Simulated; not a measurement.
# The cost of calculations on C4H9GeNS

C4H9GeNS (SMILES [NH2][GeH]1[CH2]C=CS[CH2]1) has 16 atoms, and is taken here as neutral and with spin multiplicity 1. A run at the CCSD(T)/def2-SVP level (165 basis functions) needed 70 s, on 4 threads of an Arm Neoverse V1. Every run below took under five minutes.

Neighbour distances include: Ge–N 1.84 Å, Ge–C 1.96 to 1.98 Å, C–S 1.76 to 1.83 Å, C–C 1.35 to 1.49 Å. Single points, run with an electronic-structure code. Each one ran with 4 threads of an Arm Neoverse V1.

| Method | Basis | Energy (hartree) | Correlation energy (hartree) | Wall time | Notes |
| --- | --- | --- | --- | --- | --- |
| MP2 | def2-TZVPP (371 functions) | −2685.45694 | −1.31298 | 16 s | 19 frozen orbitals |
| CCSD(T) | def2-SVP (165 functions) | −2684.67458 | −1.17625 | 70 s | 19 frozen orbitals |

No ratio is drawn from the two times, since the runs differ in settings.

Another geometry was used too. Neighbour distances include: Ge–N 1.82 Å, Ge–C 1.99 to 2.00 Å, C–S 1.77 to 1.83 Å, C–C 1.33 to 1.49 Å. Single point, run with an electronic-structure code. Settings: def2-SVP (165 functions); no search from other starts. r²SCAN-D4 took 3.0 s on 4 threads of an Arm Neoverse V1. Result: energy −2687.08437 hartree.

The CCSD(T)/def2-SVP run was launched with `dft run input.yaml --threads 4 --pin off --max-ram 7830MiB --events-out events.jsonl --progress --plain --runs-dir runs`.

Each time is the wall time of a single run on a host shared with other jobs, which makes it rough. The times of the program are those of a development build of December 2026. Unless noted, its times include a search for a lower state from other starts. Results belong to these settings; their convergence is not shown here.
